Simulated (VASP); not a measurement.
# Timings for Mg2HfO4: PBE and r²SCAN

The system is a crystal of composition Mg2HfO4. A run at the r²SCAN level (14 atoms, 6×4×8 k mesh) finished in 27 min in VASP, with 1 MPI rank on an Intel Xeon (Emerald Rapids).

Cell: 14 atoms, space group Pbam, edges of 5.201, 10.031 and 3.124 Å, angles of 90°, 11.64 Å³ per atom. Single points with forces and stress, computed with VASP 6.6.1. Settings: a 6×4×8 k mesh; no spin polarisation.
- PBE (plane waves to 600 eV with PAW (Hf_pv, Mg, O); also fields on a grid): 8.0 min with 1 MPI rank on an AMD EPYC (Zen 5); gap 4.21 eV, pressure −1.8 GPa, largest force 0.177 eV/Å
- r²SCAN (plane waves to 660 eV with PAW (Hf_pv, Mg, O)): 27 min with 1 MPI rank on an Intel Xeon (Emerald Rapids); gap 4.81 eV, pressure −7.0 GPa, largest force 0.344 eV/Å

No cost ratio is given, since the runs differ in hardware and settings. The time of r²SCAN includes a first step with PBE, which took 7.1 min.

Each step of the r²SCAN run was launched with `mpirun -np 1 vasp_std > vasp.out`.

Times are wall-clock times, each measured once on a shared host, where other jobs can slow it. Gaps are read on the k mesh, which can miss the band edges. Results belong to these settings; their convergence is not shown here.
